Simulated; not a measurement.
# SiHSe2F: results and run times by method

SiHSe2F has 5 atoms, and is taken here as neutral and with spin multiplicity 1. A run at the r²SCAN-D4/def2-SVP level (101 basis functions) took 9.0 s, on 1 thread of an Intel Xeon at 2.5 GHz (Skylake/Cascade Lake). Every run below took under ten seconds.

Neighbour distances: Si–Se 2.29 Å, Si–F 1.62 Å, Se–H 1.44 Å. No bond of normal length joins SiHSeF and Se, which come within 2.67 Å. Single points, run with an electronic-structure code. Each one ran with 1 thread of an Intel Xeon at 2.5 GHz (Skylake/Cascade Lake).

| Method | Basis | Energy (hartree) | Wall time | Notes |
| --- | --- | --- | --- | --- |
| r²SCAN-D4 | def2-SVP (101 functions) | −5192.13511 | 9.0 s | no search from other starts |
| HF | STO-3G (51 functions) | −5131.23222 | 8.7 s |  |

No cost ratio is given, since the runs differ in settings.

The r²SCAN-D4/def2-SVP run was launched with `dft run input.yaml --threads 1 --pin off --max-ram 2610MiB --events-out events.jsonl --progress --plain --runs-dir runs`.

Each time is the wall time of a single run on a shared host, where other jobs can slow it. The times of the program are those of a development build of December 2026. Unless noted, its times include a search for a lower state from other starts. The results hold for the settings shown, and need not be converged.
